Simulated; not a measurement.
# Timings for GaSi3HF: HF and r²SCAN

GaSi3HF has 6 atoms, and is taken here as neutral and with spin multiplicity 2. A run at the r²SCAN-D4/def2-SVP level (105 basis functions) took 8.4 s, on 2 threads of an Arm Neoverse V2.

Neighbour distances: Ga–Si 2.57 to 2.79 Å, Ga–F 1.87 Å, Si–Si 2.26 to 2.34 Å, Si–H 1.57 Å. Single points, run with an electronic-structure code. Settings: unrestricted. Each run used 2 threads of an Arm Neoverse V2.

| Method | Basis | Energy (hartree) | Wall time | Notes |
| --- | --- | --- | --- | --- |
| r²SCAN-D4 | def2-SVP (105 functions) | −2892.98278 | 8.4 s | no search from other starts |
| HF | STO-3G (51 functions) | −2856.25146 | 20 s |  |

No ratio is drawn from the two times, since the runs differ in settings. ⟨S²⟩ of the unrestricted determinant reaches 2.58, against 0.75 for a pure spin state.

The r²SCAN-D4/def2-SVP run was launched with `dft run input.yaml --threads 2 --pin off --max-ram 4350MiB --events-out events.jsonl --progress --plain --runs-dir runs`.

Times are wall-clock times, each measured once on a host shared with other jobs, which makes it rough. The times of the program are those of a development build of December 2026. Unless noted, its times include a search for a lower state from other starts. Results belong to these settings; their convergence is not shown here.
